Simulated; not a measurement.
What PBE and CCSD(T) cost for C3H12AlBO6

C3H12AlBO6 has 23 atoms, and is taken here as neutral and with spin multiplicity 1. A run at the CCSD(T)/def2-TZVPP level finished in 62 s, on one NVIDIA H100 GPU and 4 threads of an AMD EPYC 7R13 (Zen 3). Every run below took under five minutes.

Neighbour distances include: Al–O 1.71 to 1.90 Å, Al–B 2.42 Å, C–O 1.40 to 1.41 Å, B–O 1.38 to 1.59 Å. The geometry comes from a search for a transition state. Single points, computed with an electronic-structure code. Settings: def2-TZVPP. Each run used one NVIDIA H100 GPU and 4 threads of an AMD EPYC 7R13 (Zen 3).

Method     Energy (hartree)  Dipole (D)  Wall time  Notes
PBE-D4     −839.91747        3.13        2.5 s      also forces
r²SCAN-D4  −840.40062        3.21        2.6 s      also forces
B3LYP-D4   −840.79029        3.29        2.4 s      also forces
PBE0-D4    −839.96242        3.28        2.2 s      also forces
ωB97M-V    −840.50879        3.31        4.1 s      also forces
B2PLYP     −840.18799        –           3.3 s
MP2        −839.07994        –           2.2 s
CCSD(T)    −839.20939        –           62 s

No ratio to PBE-D4 is drawn for the higher levels, because of different settings or a GPU on a shared host.

Each time is the wall time of a single run on a shared host, where other jobs can slow it. Other jobs may have used the GPU too. The program was a development build of December 2026, and later builds may differ in speed. Unless noted, its times include a search for a lower state from other starts. The results hold for the settings shown, and need not be converged.
